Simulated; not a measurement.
Timings for C2H4FNO: LDA and PBE0

C2H4FNO (SMILES OC=NCF) has 9 atoms, and is taken here as neutral and with spin multiplicity 3, which need not be its ground state. A run at the PBE0/def2-TZVP level (179 basis functions) took 20 s, on 2 threads of an Arm Neoverse V1. Every run below took under a minute.

Neighbour distances include: C–F 1.39 Å, C–O 1.34 Å, C–N 1.26 to 1.41 Å, O–H 0.97 Å. Single points, computed with an electronic-structure code. Settings: unrestricted. Hardware for each run: 2 threads of an Arm Neoverse V1.

Method  Basis                        Energy (hartree)  Dipole (D)  Wall time  Notes
LDA     aug-cc-pVTZ (322 functions)  −306.03190        2.16        18 s       density fitting; also forces
PBE0    def2-TZVP (179 functions)    −308.03968        –           20 s

No cost ratio is given, since the runs differ in settings.

The PBE0/def2-TZVP run was launched with:
    dft run in.yaml --threads 2 --pin off --events-out ev --progress --plain --max-ram 4352MiB

Times are wall-clock times, each measured once on a host shared with other jobs, which makes it rough. The program was a development build of December 2026, and later builds may differ in speed. Unless noted, its times include a search for a lower state from other starts. The results hold for the settings shown, and need not be converged.
